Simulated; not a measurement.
# What r²SCAN and PBE0 cost for CH2BCl

CH2BCl (SMILES C=BCl) has 5 atoms, and is taken here as neutral and with spin multiplicity 3, which need not be its ground state. A run at the PBE0/def2-TZVPD level (138 basis functions) finished in 3.9 s, on 1 thread of an Arm Neoverse V2. Every run below took under ten seconds.

Neighbour distances: B–Cl 1.69 Å, B–C 1.38 Å, C–H 1.09 Å. Single point, computed with an electronic-structure code. Settings: def2-TZVPD (138 functions); unrestricted. PBE0 took 3.9 s on 1 thread of an Arm Neoverse V2. Result: energy −524.03004 hartree.

Another geometry was used too. Neighbour distances: B–Cl 1.64 Å, B–C 1.38 Å, C–H 1.08 Å. Single point, computed with an electronic-structure code. Settings: def2-SVP (56 functions); unrestricted; no search from other starts. r²SCAN-D4 took 1.6 s on 1 thread of an Arm Neoverse V2. Result: energy −523.96568 hartree.

The PBE0/def2-TZVPD run was launched with `dft run input.yaml --threads 1 --pin off --max-ram 2610MiB --events-out events.jsonl --progress --plain --runs-dir runs`.

Times are wall-clock times, each measured once on a host shared with other jobs, which makes it rough. The program was a development build of December 2026, and later builds may differ in speed. Unless noted, its times include a search for a lower state from other starts. The results hold for the settings shown, and need not be converged.
